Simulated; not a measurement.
# Timings for C2H2Na: PBE, CCSD(T) and more

C2H2Na has 5 atoms, and is taken here as neutral and with spin multiplicity 2. A run at the CCSD(T)/def2-TZVPP level (122 basis functions) needed 33 s, on 2 threads of an Arm Neoverse V1. Every run below took under a minute.

Neighbour distances: Na–C 2.20 Å, C–C 1.32 Å, C–H 1.10 Å. Single points, run with an electronic-structure code. Settings: def2-TZVPP (122 functions); unrestricted. Each run used 2 threads of an Arm Neoverse V1.

| Method | Energy (hartree) | Correlation energy (hartree) | Wall time | Notes |
| --- | --- | --- | --- | --- |
| PBE-D4 | −239.40130 | – | 2.7 s |  |
| r²SCAN-D4 | −239.54536 | – | 4.4 s |  |
| B3LYP-D4 | −239.64508 | – | 3.4 s |  |
| PBE0-D4 | −239.42195 | – | 2.9 s |  |
| ωB97M-V | −239.56964 | – | 8.5 s |  |
| CCSD(T) | −239.19493 | −0.51020 | 33 s | 3 frozen orbitals |

No ratio to PBE-D4 is drawn for the higher levels, because of different settings or searches for a lower state.

The CCSD(T) run was launched with `dft run in.yaml --threads 2 --pin off --events-out ev --progress --plain --max-ram 4352MiB`.

Each time is the wall time of a single run on a shared host, where other jobs can slow it. The program was a development build of December 2026, and later builds may differ in speed. Unless noted, its times include a search for a lower state from other starts. Results belong to these settings; their convergence is not shown here.
